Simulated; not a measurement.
# Timings for BSiH4OF3: HF and B3LYP

BSiH4OF3 (SMILES F[B-](F)(F)[OH+][SiH3]) has 10 atoms, and is taken here as neutral and with spin multiplicity 3, which need not be its ground state. A run at the B3LYP/6-31G* level (102 basis functions) needed 20 s, on 1 thread of an Intel Xeon 6975P-C (Granite Rapids). Every run below took under a minute.

Neighbour distances include: Si–O 1.71 Å, B–F 1.35 to 1.36 Å, B–O 1.70 Å, Si–H 1.47 to 1.48 Å. Single points, computed with an electronic-structure code. Settings: unrestricted. Each one ran with 1 thread of an Intel Xeon 6975P-C (Granite Rapids).
- HF (3-21G, 66 functions): 5.7 s; energy −685.37611 hartree
- B3LYP (6-31G*, 102 functions): 20 s; energy −691.43579 hartree

No ratio is drawn from the two times, since the runs differ in settings.

The B3LYP/6-31G* run was launched with `dft run input.yaml --threads 1 --pin off --max-ram 2610MiB --events-out events.jsonl --progress --plain --runs-dir runs`.

Times are wall-clock times, each measured once on a host shared with other jobs, which makes it rough. The program was a development build of December 2026, and later builds may differ in speed. Unless noted, its times include a search for a lower state from other starts. The results hold for the settings shown, and need not be converged.
